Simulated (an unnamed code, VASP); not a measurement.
# What r²SCAN cost for AuGe

The system is a crystal of composition AuGe. A relaxation of cell and atoms at the r²SCAN level (2 atoms, 12×12×12 k mesh) finished in 17 s in the unnamed code, on 1 thread of a virtual AMD Turin (Zen 5).

Starting cell: 2 atoms, space group Pm-3m, edges of 3.327 Å, angles of 90°, 18.41 Å³ per atom. Relaxation of cell and atoms, computed with the unnamed code. Settings: plane waves to 500 eV with PAW; a 12×12×12 k mesh; no spin polarisation. r²SCAN took 17 s on 1 thread of a virtual AMD Turin (Zen 5). Result: relaxed volume 18.31 Å³/atom, no gap.

Another cell: 2 atoms, edges of 3.295 Å, angles of 90.6°, 90° and 90°, 17.89 Å³ per atom. Single point with forces and stress, run with VASP 6.6.1. Settings: plane waves to 520 eV with PAW (Au, Ge_d); a 10×10×10 k mesh; no spin polarisation; PBEsol with 1 MPI rank on an AMD EPYC 9R45 (Zen 5). Result: no gap, pressure −0.1 GPa.

The r²SCAN run was launched with `dft run input.yaml --threads 1 --pin off --max-ram 2560MiB --backend cpu --events-out ev --progress --plain --runs-dir out`.

Each time is the wall time of a single run on a shared host, where other jobs can slow it. The times of the unnamed code are those of a development build of December 2026. The results hold for the settings shown, and need not be converged.
